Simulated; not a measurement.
# C4H3N3 at 3 levels of theory: results, times and hardware

C4H3N3 (SMILES N#Cn1cccn1) has 10 atoms, and is taken here as neutral and with spin multiplicity 1. A run at the CCSD(T)/def2-SVP level (113 basis functions) finished in 29 s, on 2 threads of an Intel Xeon at 2.5 GHz (Skylake/Cascade Lake). Every run below took under a minute.

Neighbour distances: N–N 1.36 Å, C–N 1.16 to 1.38 Å, C–C 1.37 to 1.43 Å, C–H 1.09 Å. Single points, computed with an electronic-structure code. Hardware for each run: 2 threads of an Intel Xeon at 2.5 GHz (Skylake/Cascade Lake).

| Method | Basis | Energy (hartree) | Correlation energy (hartree) | Wall time | Notes |
| --- | --- | --- | --- | --- | --- |
| MP2 | def2-TZVPP (259 functions) | −317.81998 | −1.20345 | 20 s | 7 frozen orbitals |
| CCSD(T) | def2-SVP (113 functions) | −317.31297 | −1.05703 | 29 s | 7 frozen orbitals |

No ratio is drawn from the two times, since the runs differ in settings.

Another geometry was used too. Neighbour distances: N–N 1.34 Å, C–N 1.14 to 1.37 Å, C–C 1.36 to 1.41 Å, C–H 1.07 Å. Single point, run with an electronic-structure code. Settings: def2-SVP (113 functions); no search from other starts. r²SCAN-D4 took 3.6 s on 2 threads of an Intel Xeon at 2.5 GHz (Skylake/Cascade Lake). Result: energy −318.00351 hartree, HOMO–LUMO gap 5.37 eV.

The CCSD(T)/def2-SVP run was launched with `dft run input.yaml --threads 2 --pin off --max-ram 5220MiB --events-out events.jsonl --progress --plain --runs-dir runs`.

Each time is the wall time of a single run on a shared host, where other jobs can slow it. The program was a development build of December 2026, and later builds may differ in speed. Unless noted, its times include a search for a lower state from other starts. Results belong to these settings; their convergence is not shown here.
